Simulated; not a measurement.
# Cu12S: results and run times by method

Cu12S has 13 atoms, and is taken here as neutral and with spin multiplicity 1. A run at the RPA@PBE/def2-SVP level (390 basis functions) needed 11 s, on one NVIDIA H100 GPU and 2 threads of an AMD EPYC 7R13 (Zen 3), building on an earlier run. Every run below took under a minute.

Neighbour distances: Cu–Cu 2.31 to 2.63 Å, Cu–S 2.22 to 2.34 Å. Single points, computed with an electronic-structure code. Settings: no search from other starts; started from an earlier run. Each run used one NVIDIA H100 GPU and 2 threads of an AMD EPYC 7R13 (Zen 3).

| Method | Basis | Energy (hartree) | Correlation energy (hartree) | HOMO–LUMO gap (eV) | Wall time | Notes |
| --- | --- | --- | --- | --- | --- | --- |
| PBE-D4 | def2-SVP (390 functions) | −20078.98857 | – | 0.73 | 9.0 s |  |
| r²SCAN-D4 | def2-TZVP (577 functions) | −20084.91294 | – | 0.85 | 7.5 s | density fitting |
| B3LYP-D4 | def2-TZVP (577 functions) | −20085.61678 | – | 1.72 | 8.0 s | density fitting |
| PBE0-D4 | def2-SVP (390 functions) | −20078.95203 | – | 2.00 | 9.0 s |  |
| MP2 | def2-SVP (390 functions) | −20066.23512 | −4.27734 | – | 7.5 s | 113 frozen orbitals |
| RPA@PBE | def2-SVP (390 functions) | −20066.84419 | −5.41161 | – | 11 s | 113 frozen orbitals |

No ratio to PBE-D4/def2-SVP is drawn for the higher levels, because of different settings or a start from an earlier run.

The RPA@PBE/def2-SVP run was launched with `dft run in.yaml --threads 2 --pin off --events-out ev --progress --plain --max-ram 32768MiB --backend cuda --devices 0, --max-vram 18GiB`.

Each time is the wall time of a single run on a host shared with other jobs, which makes it rough. Other jobs may have used the GPU too. The program was a development build of December 2026, and later builds may differ in speed. The results hold for the settings shown, and need not be converged.
